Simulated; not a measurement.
# The cost of calculations on Al5N5

Al5N5 has 10 atoms, and is taken here as neutral and with spin multiplicity 3, which need not be its ground state. A run at the PBE0-D4/def2-TZVP level (340 basis functions) took 63 s, on 4 threads of an Arm Neoverse V2. Every run below took under five minutes.

Neighbour distances: Al–Al 2.90 Å, Al–N 1.72 Å. Single points, computed with an electronic-structure code. Settings: def2-TZVP (340 functions); unrestricted; no search from other starts. Hardware for each run: 4 threads of an Arm Neoverse V2.

| Method | Energy (hartree) | Wall time | Notes |
| --- | --- | --- | --- |
| PBE-D4 | −1485.14840 | 35 s | started from an earlier run |
| r²SCAN-D4 | −1485.83989 | 94 s | started from an earlier run |
| PBE0-D4 | −1485.20784 | 63 s |  |

No ratio to PBE-D4 is drawn for r²SCAN-D4 or PBE0-D4, because of different settings or a start from an earlier run.

The PBE0-D4 run was launched with `dft run in.yaml --threads 4 --pin off --events-out ev --progress --plain --max-ram 4787MiB`.

Each time is the wall time of a single run on a shared host, where other jobs can slow it. The program was a development build of December 2026, and later builds may differ in speed. Results belong to these settings; their convergence is not shown here.
